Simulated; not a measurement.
# What LDA and CCSD(T) cost for GeSiNH6OF

GeSiNH6OF (SMILES O[SiH](F)[NH][GeH3]) has 11 atoms, and is taken here as neutral and with spin multiplicity 1. A run at the CCSD(T)/def2-TZVPP level (267 basis functions) needed 7.5 s, on one NVIDIA H100 GPU and 2 threads of an AMD EPYC 7R13 (Zen 3).

Neighbour distances include: Ge–N 1.85 Å, Si–F 1.60 Å, Si–O 1.63 Å, Si–N 1.70 Å. Single points, computed with an electronic-structure code.

| Method | Basis | Energy (hartree) | Correlation energy (hartree) | HOMO–LUMO gap (eV) | Dipole (D) | Wall time | Hardware | Notes |
| --- | --- | --- | --- | --- | --- | --- | --- | --- |
| LDA | def2-TZVPP (267 functions) | −2594.22731 | – | 5.59 | – | 2.0 s | 2 threads, AMD EPYC 7R13 (Zen 3) |  |
| BLYP-D4 | def2-TZVPP (267 functions) | −2600.22261 | – | 5.63 | – | 3.7 s | 2 threads, AMD EPYC 7R13 (Zen 3) |  |
| B97M-V | def2-TZVPP (267 functions) | −2599.67280 | – | 6.27 | – | 13 s | 2 threads, AMD EPYC 7R13 (Zen 3) |  |
| r²SCAN-D4 | def2-TZVPP (267 functions) | −2600.06003 | – | 6.43 | 2.24 | 9.0 s | 2 threads, AMD EPYC 7R13 (Zen 3) | also forces |
| HSE06-D4 | def2-TZVPP (267 functions) | −2599.56212 | – | 7.15 | – | 7.0 s | 2 threads, AMD EPYC 7R13 (Zen 3) |  |
| PBE0-D4 | def2-TZVPP (267 functions) | −2599.57916 | – | 7.92 | – | 6.0 s | 2 threads, AMD EPYC 7R13 (Zen 3) |  |
| r²SCAN0-D4 | def2-TZVPP (267 functions) | −2600.00764 | – | 8.40 | – | 10 s | 2 threads, AMD EPYC 7R13 (Zen 3) |  |
| PBE-QIDH | def2-TZVPP (267 functions) | −2599.14071 | – | – | – | 10 s | 2 threads, AMD EPYC 7R13 (Zen 3) | 17 frozen orbitals |
| MP2 | def2-QZVPP (510 functions) | −2598.31277 | −1.41419 | – | – | 7.0 s | 1 × NVIDIA H100 + 2 threads, AMD EPYC 7R13 (Zen 3) | 17 frozen orbitals |
| RPA@PBE | def2-TZVPP (267 functions) | −2598.45773 | −1.70393 | – | – | 8.5 s | 2 threads, AMD EPYC 7R13 (Zen 3) | 17 frozen orbitals |
| CCSD(T) | def2-TZVPP (267 functions) | −2597.98096 | −1.14588 | – | – | 7.5 s | 1 × NVIDIA H100 + 2 threads, AMD EPYC 7R13 (Zen 3) | 17 frozen orbitals |

With matching settings and hardware, PBE0-D4/def2-TZVPP took about 3.0 times as long as LDA/def2-TZVPP, PBE-QIDH/def2-TZVPP about 5.0 times and RPA@PBE/def2-TZVPP about 4.2 times. No ratio to LDA/def2-TZVPP is drawn for r²SCAN-D4/def2-TZVPP, MP2/def2-QZVPP or CCSD(T)/def2-TZVPP, since the runs differ in hardware or settings.

The CCSD(T)/def2-TZVPP run was launched with `dft run in.yaml --threads 2 --pin off --events-out ev --progress --plain --max-ram 31744MiB --backend cuda --devices 0, --max-vram 18GiB`.

Each time is the wall time of a single run on a host shared with other jobs, which makes it rough. Other jobs may have used the GPU too. The times of the program are those of a development build of December 2026. Unless noted, its times include a search for a lower state from other starts. Results belong to these settings; their convergence is not shown here.
